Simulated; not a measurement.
# Timings for ZrH4O3ClF: HF and PBE0

ZrH4O3ClF has 10 atoms, and is taken here as neutral and with spin multiplicity 1. A geometry optimisation at the PBE0-D4/def2-SVP level (125 basis functions) finished in 56 s, on 4 threads of an Intel Xeon Platinum 8175M (Skylake). Every run below took under a minute.

Neighbour distances at the start: Zr–Cl 2.49 Å, Zr–F 1.90 Å, Zr–O 1.89 to 1.90 Å, O–H 0.96 to 0.98 Å. No bond of normal length joins ZrH2O2ClF and H2O, which come within 2.57 Å. Geometry optimisation, computed with an electronic-structure code. Settings: def2-SVP (125 functions); core potential. PBE0-D4 took 56 s on 4 threads of an Intel Xeon Platinum 8175M (Skylake). Result: energy −834.60994 hartree, dipole 3.44 D.

Neighbour distances at the start: Zr–Cl 2.50 Å, Zr–F 1.92 Å, Zr–O 1.90 Å, O–H 0.94 to 0.97 Å. No bond of normal length joins ZrH2O2ClF and H2O, which come within 2.57 Å. Geometry optimisation, run with an electronic-structure code. Settings: def2-SVP (125 functions); core potential. HF took 47 s on 2 threads of an Arm Neoverse V1. Result: energy −832.31406 hartree, dipole 2.59 D.

The PBE0-D4 run was launched with `dft run input.yaml --threads 4 --pin off --max-ram 5120MiB --backend cpu --events-out ev --progress --plain --runs-dir out`.

Each time is the wall time of a single run on a shared host, where other jobs can slow it. The times of the program are those of a development build of December 2026. Unless noted, its times include a search for a lower state from other starts. The results hold for the settings shown, and need not be converged.
